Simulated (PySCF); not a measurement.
# C5H11FSi at 2 levels of theory: results, times and hardware

C5H11FSi (SMILES CC1CC[SiH2]C1F) has 18 atoms, and is taken here as neutral and with spin multiplicity 1. An NMR calculation at the PBE0/pcSseg-1 level (181 basis functions) took 37 s in PySCF, on 1 thread of an Intel Xeon at 2.8 GHz. Every run below took under a minute.

Neighbour distances include: Si–C 1.91 to 1.93 Å, C–F 1.39 Å, C–C 1.52 to 1.53 Å, Si–H 1.46 Å. NMR calculation with field gradients, run with PySCF 2.14.0 (with in-house routines). Settings: pcSseg-1 (181 functions); density fitting. PBE0 took 37 s on 1 thread of an Intel Xeon at 2.8 GHz. Result: mean C shielding 144.6 ppm, mean H shielding 29.54 ppm, HOMO–LUMO gap 8.40 eV.

Another geometry was used too. Neighbour distances include: Si–C 1.91 to 1.92 Å, C–F 1.39 Å, C–C 1.53 to 1.54 Å, Si–H 1.46 Å. Single point, computed with PySCF 2.14.0 (with in-house routines). Settings: def2-SVP (157 functions); density fitting. BHandHLYP took 12 s on 1 thread of an Intel Xeon at 2.8 GHz. Result: energy −586.00380 hartree, HOMO–LUMO gap 10.89 eV, dipole 2.02 D.

Times are wall-clock times, each measured once on a host shared with other jobs, which makes it rough. Results belong to these settings; their convergence is not shown here.
